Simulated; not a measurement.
# How long does r²SCAN take for BGeSiH7O?

BGeSiH7O (SMILES [SiH3][O+]1[BH2-][GeH2]1) has 11 atoms, and is taken here as neutral and with spin multiplicity 1. A run at the r²SCAN-D4/def2-SVP level (113 basis functions) took 1.4 s, on 2 threads of an Intel Xeon 6975P-C (Granite Rapids). Every run below took under ten seconds.

Neighbour distances include: Ge–O 2.27 Å, B–Ge 2.25 Å, Si–O 1.63 Å, B–O 1.38 Å. Single points, run with an electronic-structure code. Each one ran with 2 threads of an Intel Xeon 6975P-C (Granite Rapids).

| Method | Basis | Energy (hartree) | HOMO–LUMO gap (eV) | Wall time | Notes |
| --- | --- | --- | --- | --- | --- |
| r²SCAN-D4 | def2-SVP (113 functions) | −2470.25553 | 3.40 | 1.4 s | no search from other starts |
| HF | STO-3G (44 functions) | −2439.63759 | – | 0.20 s |  |

No ratio is drawn from the two times, since the runs differ in settings.

The r²SCAN-D4/def2-SVP run was launched with `dft run input.yaml --threads 2 --pin off --max-ram 4350MiB --events-out events.jsonl --progress --plain --runs-dir runs`.

Times are wall-clock times, each measured once on a host shared with other jobs, which makes it rough. The program was a development build of December 2026, and later builds may differ in speed. Unless noted, its times include a search for a lower state from other starts. Results belong to these settings; their convergence is not shown here.
